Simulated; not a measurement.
# C6H7F at 2 levels of theory: results, times and hardware

C6H7F (SMILES FC12C=CC(C1)C2) has 14 atoms, and is taken here as neutral and with spin multiplicity 1. A run at the r²SCAN-D4/def2-SVP level (133 basis functions) finished in 1.6 s, on 4 threads of an Arm Neoverse V1. Every run below took under ten seconds.

Neighbour distances: C–F 1.36 Å, C–C 1.33 to 1.55 Å, C–H 1.07 to 1.09 Å. Single points, run with an electronic-structure code. Each one ran with 4 threads of an Arm Neoverse V1.

| Method | Basis | Energy (hartree) | Wall time | Notes |
| --- | --- | --- | --- | --- |
| r²SCAN-D4 | def2-SVP (133 functions) | −332.17816 | 1.6 s | no search from other starts |
| HF | STO-3G (42 functions) | −326.47313 | 0.18 s |  |

No ratio is drawn from the two times, since the runs differ in settings.

The r²SCAN-D4/def2-SVP run was launched with `dft run input.yaml --threads 4 --pin off --max-ram 7830MiB --events-out events.jsonl --progress --plain --runs-dir runs`.

Each time is the wall time of a single run on a host shared with other jobs, which makes it rough. The program was a development build of December 2026, and later builds may differ in speed. Unless noted, its times include a search for a lower state from other starts. Results belong to these settings; their convergence is not shown here.
